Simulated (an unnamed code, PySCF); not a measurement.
# C5H7AlFN at 4 levels of theory: results, times and hardware

C5H7AlFN (SMILES Fc1cc[n+]([AlH3-])cc1) has 15 atoms, and is taken here as neutral and with spin multiplicity 1. A run at the CCSD(T)/def2-SVP level (151 basis functions) took 42 s in the unnamed code, on 4 threads of an Arm Neoverse V1.

Neighbour distances include: Al–N 2.05 Å, C–F 1.32 Å, C–N 1.35 Å, C–C 1.39 Å. Single points, computed with the unnamed code. Hardware for each run: 4 threads of an Arm Neoverse V1.
- MP2 (def2-TZVPP, 357 functions; 12 frozen orbitals): 14 s; energy −590.68410 hartree, correlation energy −1.32119 hartree
- CCSD(T) (def2-SVP, 151 functions; 12 frozen orbitals): 42 s; energy −590.04180 hartree, correlation energy −1.16098 hartree

No cost ratio is given, since the runs differ in settings.

Another geometry was used too. Neighbour distances include: Al–N 2.00 Å, C–F 1.33 Å, C–N 1.32 Å, C–C 1.38 to 1.39 Å. TDDFT calculation with polarisability, computed with PySCF 2.14.0 (with in-house routines). Settings: def2-SVPD (223 functions); density fitting; PBE0 (6 singlets and 2 triplets). Result: lowest singlet excitation 4.23 eV, HOMO–LUMO gap 5.16 eV.

Neighbour distances include: Al–N 2.00 Å, C–F 1.33 Å, C–N 1.32 Å, C–C 1.38 to 1.39 Å. Single point, run with the unnamed code. Settings: def2-SVP (151 functions); no search from other starts. r²SCAN-D4 took 2.5 s on 4 threads of an Arm Neoverse V1. Result: energy −591.21385 hartree.

The CCSD(T)/def2-SVP run was launched with `dft run input.yaml --threads 4 --pin off --max-ram 7830MiB --events-out events.jsonl --progress --plain --runs-dir runs`.

Each time is the wall time of a single run on a host shared with other jobs, which makes it rough. The times of the unnamed code are those of a development build of December 2026. Unless noted, its times include a search for a lower state from other starts. The results hold for the settings shown, and need not be converged.
